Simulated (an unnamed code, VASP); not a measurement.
# UNi4Zn: results and run times by method

The system is a periodic cell of composition UNi4Zn. A relaxation at fixed volume at the r²SCAN+rVV10+U level (6 atoms, 8×8×8 k mesh) needed 3.4 min in the unnamed code, on 8 threads of an Arm Neoverse V1, building on an earlier run.

Starting cell: 6 atoms, edges of 4.818 Å, angles of 60°, 13.18 Å³ per atom. Relaxation at fixed volume, computed with the unnamed code. Further output: populations. Settings: plane waves to 500 eV with PAW; an 8×8×8 k mesh; spin-polarised; started from an earlier run. r²SCAN+rVV10+U (U = 2 eV on U) took 3.4 min on 8 threads of an Arm Neoverse V1. Result: no gap, net moment 1.78 μB.

Another cell: 6 atoms, space group F-43m, edges of 4.783 Å, angles of 60°, 12.89 Å³ per atom. Single point with forces, stress, populations and fields on a grid, computed with VASP 6.6.1. Settings: plane waves to 600 eV with PAW (Ni, U, Zn); a 6×6×6 k mesh; spin-polarised; PBEsol. Result: no gap, pressure −0.2 GPa, largest force 0.010 eV/Å.

The r²SCAN+rVV10+U run was launched with `dft run input.yaml --threads 8 --pin off --max-ram 12288MiB --backend cpu --events-out ev --progress --plain --runs-dir out`.

Times are wall-clock times, each measured once on a shared host, where other jobs can slow it. The times of the unnamed code are those of a development build of December 2026. Some runs may not have reached the lowest state. The results hold for the settings shown, and need not be converged.
